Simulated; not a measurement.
# Al16BN14 at 3 levels of theory: results, times and hardware

The system is a supercell of composition Al16BN14 with a charge of +1 per cell. A run at the HSE06 level (31 atoms, 1×1×1 shifted k mesh) finished in 35 s, on 8 threads of an Intel Xeon at 2.7 GHz, building on an earlier run. Every run below took under a minute.

Cell: 31 atoms, edges of 6.260, 6.260 and 10.035 Å, angles of 90°, 90° and 120°, 10.98 Å³ per atom. Single points with forces, run with an electronic-structure code. Settings: a 1×1×1 shifted k mesh; spin-polarised; total moment held. Each run used 8 threads of an Intel Xeon at 2.7 GHz.

| Method | Basis | Gap (eV) | Largest force (eV/Å) | Net moment (μB) | Wall time | Notes |
| --- | --- | --- | --- | --- | --- | --- |
| PBE | PAW (an earlier set), 550 eV | 0.77 | 0.008 | 2.00 | 6.3 s |  |
| r²SCAN | PAW (an earlier set), 500 eV | 1.21 | 0.213 | 2.00 | 8.7 s |  |
| HSE06 | PAW (an earlier set), 420 eV | 1.82 | 0.270 | 2.00 | 35 s | started from an earlier run; also populations, field gradients and analysis of states |

No ratio to PBE is drawn for r²SCAN or HSE06, since the runs differ in settings. At one k point in this cell, the results of HSE06 may be off.

The HSE06 run was launched with `dft run input.yaml --threads 8 --pin off --max-ram 19783MiB --backend cpu --events-out ev --progress --plain --runs-dir out`.

Each time is the wall time of a single run on a host shared with other jobs, which makes it rough. The program was a development build of December 2026, and later builds may differ in speed. With spin, its times can include a search for a lower state. Gaps lie between the cell's highest filled and lowest empty level on the k mesh. The 1×1×1 mesh is coarse, and a denser one would cost more. Results belong to these settings; their convergence is not shown here.
